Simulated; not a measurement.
# What r²SCAN and PBE0 cost for AlGeNO

AlGeNO has 4 atoms, and is taken here as neutral and with spin multiplicity 3, which need not be its ground state. A run at the PBE0/def2-TZVPD level (174 basis functions) finished in 3.1 min, on 1 thread of an AMD EPYC (Zen 3). Every run below took under five minutes.

Neighbour distances: Ge–N 1.67 Å, Al–O 1.61 Å, Al–N 1.76 Å. Single point, computed with an electronic-structure code. Settings: def2-TZVPD (174 functions); unrestricted. PBE0 took 3.1 min on 1 thread of an AMD EPYC (Zen 3). Result: energy −2448.85694 hartree.

Another geometry was used too. Neighbour distances: Ge–N 1.67 Å, Al–O 1.57 Å, Al–N 1.79 Å. Single point, run with an electronic-structure code. Settings: def2-SVP (78 functions); unrestricted; no search from other starts. r²SCAN-D4 took 2.3 min on 1 thread of an AMD EPYC (Zen 3). Result: energy −2448.75943 hartree.

The PBE0/def2-TZVPD run was launched with `dft run input.yaml --threads 1 --pin off --max-ram 2610MiB --events-out events.jsonl --progress --plain --runs-dir runs`.

Times are wall-clock times, each measured once on a host shared with other jobs, which makes it rough. The program was a development build of December 2026, and later builds may differ in speed. Unless noted, its times include a search for a lower state from other starts. Results belong to these settings; their convergence is not shown here.
